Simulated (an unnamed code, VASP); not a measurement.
# VW5O18: results and run times by method

The system is a supercell of composition VW5O18 with a charge of −1 per cell. A run at the r²SCAN level (24 atoms, 4×4×4 k mesh) needed 7.3 min in VASP, on one NVIDIA H100 GPU and 4 MPI ranks on an AMD EPYC 7R13 (Zen 3).

Cell: 24 atoms, edges of 8.324, 8.324 and 7.403 Å, angles of 63.6°, 63.6° and 100.7°, 15.05 Å³ per atom. Single point with forces, stress and field gradients, run with VASP 6.6.1. Settings: plane waves to 580 eV with PAW (O, V_sv, W_sv); a 4×4×4 k mesh; no spin polarisation. r²SCAN took 7.3 min on one NVIDIA H100 GPU and 4 MPI ranks on an AMD EPYC 7R13 (Zen 3). Result: largest force 1.325 eV/Å.

The forces show that the atoms are well away from equilibrium. The time of r²SCAN includes a first step with PBE, which took 3.6 min. A busy host probably lengthened the run of r²SCAN.

The starting cell is the same as above. Relaxation of the atoms, run with the unnamed code. Further output: populations and field gradients. Settings: plane waves to 420 eV with PAW; a 4×4×4 k mesh; no spin polarisation; PBE. Result: gap 0.47 eV.

Each step of the r²SCAN run was launched with `mpirun -np 4 vasp_std > vasp.out`.

Times are wall-clock times, each measured once on a shared host, where other jobs can slow it. Other jobs may have used the GPU too. The unnamed code was a development build of December 2026. Gaps lie between the cell's highest filled and lowest empty level on the k mesh. The results hold for the settings shown, and need not be converged.
